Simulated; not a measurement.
# The cost of calculations on CH6F2SiSn

CH6F2SiSn (SMILES C[Si](F)(F)[SnH3]) has 11 atoms, and is taken here as neutral and with spin multiplicity 1. A run at the CCSD(T)/def2-TZVPP level (269 basis functions) finished in 3.2 s, on one NVIDIA H100 GPU and 2 threads of an AMD EPYC 7R13 (Zen 3). Every run below took under a minute.

Neighbour distances include: Sn–Si 2.57 Å, Si–F 1.60 Å, Si–C 1.85 Å, Sn–H 1.70 to 1.71 Å. Single points, computed with an electronic-structure code. Settings: core potential.

| Method | Basis | Energy (hartree) | Correlation energy (hartree) | HOMO–LUMO gap (eV) | Dipole (D) | Wall time | Hardware | Notes |
| --- | --- | --- | --- | --- | --- | --- | --- | --- |
| PBE-D4 | def2-TZVPP (269 functions) | −745.04524 | – | 5.89 | 1.87 | 4.3 s | 2 threads, AMD EPYC 7R13 (Zen 3) | also forces |
| r²SCAN-D4 | def2-TZVPP (269 functions) | −745.39740 | – | 6.44 | 1.91 | 7.0 s | 2 threads, AMD EPYC 7R13 (Zen 3) | also forces |
| B3LYP-D4 | def2-TZVPP (269 functions) | −745.56126 | – | 7.45 | 1.93 | 9.1 s | 2 threads, AMD EPYC 7R13 (Zen 3) | also forces |
| PBE0-D4 | def2-TZVPP (269 functions) | −745.09460 | – | 7.84 | – | 5.5 s | 2 threads, AMD EPYC 7R13 (Zen 3) |  |
| ωB97M-V | def2-TZVPP (269 functions) | −745.29835 | – | 11.47 | 1.91 | 20 s | 2 threads, AMD EPYC 7R13 (Zen 3) | also forces |
| B2PLYP | def2-TZVPP (269 functions) | −744.97117 | – | – | – | 11 s | 2 threads, AMD EPYC 7R13 (Zen 3) | 12 frozen orbitals |
| MP2 | def2-QZVPP (503 functions) | −744.21318 | −1.41140 | – | – | 3.3 s | 1 × NVIDIA H100 + 2 threads, AMD EPYC 7R13 (Zen 3) | 12 frozen orbitals |
| CCSD(T) | def2-TZVPP (269 functions) | −743.97344 | −1.19439 | – | – | 3.2 s | 1 × NVIDIA H100 + 2 threads, AMD EPYC 7R13 (Zen 3) | 12 frozen orbitals |

At the same numerical settings on the same kind of machine, r²SCAN-D4/def2-TZVPP took about 1.6 times as long as PBE-D4/def2-TZVPP, and ωB97M-V/def2-TZVPP about 4.6 times. No ratio to PBE-D4/def2-TZVPP is drawn for some of the others, since the runs differ in hardware or settings.

Neighbour distances at the start include: Sn–Si 2.58 Å, Si–F 1.64 Å, Si–C 1.87 Å, Sn–H 1.73 Å. Geometry optimisation, computed with an electronic-structure code. Settings: def2-TZVP (216 functions); core potential. PBE0-D4 took 13 s on one NVIDIA H100 GPU and 2 threads of an AMD EPYC 7R13 (Zen 3). Result: energy −745.09282 hartree, dipole 1.96 D.

The CCSD(T)/def2-TZVPP run was launched with `dft run in.yaml --threads 2 --pin off --events-out ev --progress --plain --max-ram 22528MiB --backend cuda --devices 0, --max-vram 18GiB`.

Times are wall-clock times, each measured once on a shared host, where other jobs can slow it. Other jobs may have used the GPU too. The times of the program are those of a development build of December 2026. Unless noted, its times include a search for a lower state from other starts. Results belong to these settings; their convergence is not shown here.
